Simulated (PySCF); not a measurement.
# C6H6ClF at 3 levels of theory: results, times and hardware

C6H6ClF (SMILES FC1C2C=CC(Cl)C12) has 14 atoms, and is taken here as neutral and with spin multiplicity 1. An NMR calculation at the PBE0/pcSseg-1 level (173 basis functions) finished in 28 s in PySCF, on 1 thread of an Arm Neoverse V1. Every run below took under a minute.

Neighbour distances: C–Cl 1.80 Å, C–F 1.36 Å, C–C 1.33 to 1.52 Å, C–H 1.07 to 1.09 Å. NMR calculations, computed with PySCF 2.14.0 (with in-house routines). Settings: pcSseg-1 (173 functions); density fitting. Each one ran with 1 thread of an Arm Neoverse V1.
- BLYP: 32 s; mean C shielding 92.1 ppm, mean H shielding 27.64 ppm, HOMO–LUMO gap 4.74 eV
- HCTH407: 29 s; mean C shielding 101.2 ppm, mean H shielding 27.47 ppm, HOMO–LUMO gap 4.80 eV
- PBE0 (also field gradients and fields on a grid): 28 s; mean C shielding 103.0 ppm, mean H shielding 27.52 ppm, HOMO–LUMO gap 6.90 eV

No ratio to BLYP is drawn for PBE0, since the runs differ in settings.

Each time is the wall time of a single run on a host shared with other jobs, which makes it rough. Results belong to these settings; their convergence is not shown here.
